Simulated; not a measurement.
# Timings for CH5FGe2: HF and r²SCAN

CH5FGe2 has 9 atoms, and is taken here as neutral and with spin multiplicity 1. A run at the r²SCAN-D4/def2-SVP level (117 basis functions) took 4.5 s, on 2 threads of an Arm Neoverse N1. Every run below took under ten seconds.

Neighbour distances: Ge–F 1.85 Å, Ge–C 2.05 Å, Ge–H 1.62 to 1.66 Å, C–H 1.09 to 1.10 Å. No bond of normal length joins CH4Ge and GeHF, which come within 2.55 Å. Single points, computed with an electronic-structure code. Hardware for each run: 2 threads of an Arm Neoverse N1.
- r²SCAN-D4 (def2-SVP, 117 functions; no search from other starts): 4.5 s; energy −4294.20631 hartree
- HF (STO-3G, 51 functions): 0.67 s; energy −4241.73212 hartree

No ratio is drawn from the two times, since the runs differ in settings.

The r²SCAN-D4/def2-SVP run was launched with `dft run input.yaml --threads 2 --pin off --max-ram 4350MiB --events-out events.jsonl --progress --plain --runs-dir runs`.

Each time is the wall time of a single run on a shared host, where other jobs can slow it. The times of the program are those of a development build of December 2026. Unless noted, its times include a search for a lower state from other starts. The results hold for the settings shown, and need not be converged.
